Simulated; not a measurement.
# Timings for GeAs: PBE, CCSDT(Q) and more

GeAs has 2 atoms, and is taken here as neutral and with spin multiplicity 2. A run at the CCSDT(Q)/aug-cc-pVDZ level (72 basis functions) needed 7.0 s, on one NVIDIA H100 GPU and 2 threads of an AMD EPYC 7R13 (Zen 3). Every run below took under a minute.

Neighbour distances: Ge–As 2.16 Å. Single points, computed with an electronic-structure code.

| Method | Basis | Energy (hartree) | Correlation energy (hartree) | Wall time | Hardware | Notes |
| --- | --- | --- | --- | --- | --- | --- |
| PBE | aug-cc-pVTZ (118 functions) | −4312.27326 | – | 15 s | 1 × NVIDIA H100 + 2 threads, AMD EPYC 7R13 (Zen 3) | unrestricted |
| r²SCAN | aug-cc-pVTZ (118 functions) | −4312.89813 | – | 15 s | 1 × NVIDIA H100 + 2 threads, AMD EPYC 7R13 (Zen 3) | unrestricted |
| HF | aug-cc-pVTZ (118 functions) | −4309.62787 | – | 32 s | 1 thread, AMD EPYC 7R13 (Zen 3) | unrestricted |
| B3LYP | aug-cc-pVTZ (118 functions) | −4313.01021 | – | 17 s | 1 × NVIDIA H100 + 2 threads, AMD EPYC 7R13 (Zen 3) | unrestricted |
| PBE0 | aug-cc-pVTZ (118 functions) | −4312.38545 | – | 11 s | 1 × NVIDIA H100 + 2 threads, AMD EPYC 7R13 (Zen 3) | unrestricted |
| ωB97M-V | aug-cc-pVTZ (118 functions) | −4312.68443 | – | 21 s | 1 × NVIDIA H100 + 2 threads, AMD EPYC 7R13 (Zen 3) | unrestricted |
| B2PLYP | aug-cc-pVTZ (118 functions) | −4312.09978 | – | 15 s | 1 × NVIDIA H100 + 2 threads, AMD EPYC 7R13 (Zen 3) | 28 frozen orbitals; unrestricted |
| RPA@PBE | aug-cc-pVTZ (118 functions) | −4309.94569 | −0.36282 | 13 s | 1 × NVIDIA H100 + 2 threads, AMD EPYC 7R13 (Zen 3) | 28 frozen orbitals; unrestricted |
| CCSD(T) | aug-cc-pVDZ (72 functions) | −4309.67494 | −0.19196 | 33 s | 1 thread, AMD EPYC 7R13 (Zen 3) | 28 frozen orbitals; restricted open-shell; also forces |
| CCSDT(Q) | aug-cc-pVDZ (72 functions) | −4309.67694 | −0.19395 | 7.0 s | 1 × NVIDIA H100 + 2 threads, AMD EPYC 7R13 (Zen 3) | 28 frozen orbitals; restricted open-shell |

No ratio to PBE/aug-cc-pVTZ is drawn for the higher levels, because of different hardware or settings or searches for a lower state. ⟨S²⟩ of the unrestricted determinant reaches 1.03, against 0.75 for a pure spin state. CCSDT(Q)/aug-cc-pVDZ lies 2.00 millihartree below CCSD(T)/aug-cc-pVDZ. A busy host probably lengthened several of these runs.

Another geometry was used too. Neighbour distances: Ge–As 2.24 Å. Single points, computed with an electronic-structure code. Settings: unrestricted. Hardware for each run: 1 thread of an Arm Neoverse V1.

| Method | Basis | Energy (hartree) | Correlation energy (hartree) | Wall time | Notes |
| --- | --- | --- | --- | --- | --- |
| PBE | cc-pVTZ (86 functions) | −4312.27660 | – | 11 s |  |
| MP2 | def2-SVP (64 functions) | −4345.70479 | −0.13427 | 22 s | 28 frozen orbitals; scalar-relativistic; also forces |

No cost ratio is given, since the runs differ in settings. ⟨S²⟩ of the unrestricted determinant reaches 1.25, against 0.75 for a pure spin state.

The CCSDT(Q)/aug-cc-pVDZ run was launched with `dft run in.yaml --threads 2 --pin off --events-out ev --progress --plain --max-ram 15360MiB --backend cuda --devices 0, --max-vram 18GiB`.

Times are wall-clock times, each measured once on a host shared with other jobs, which makes it rough. Other jobs may have used the GPU too. The times of the program are those of a development build of December 2026. Unless noted, its times include a search for a lower state from other starts. The results hold for the settings shown, and need not be converged.
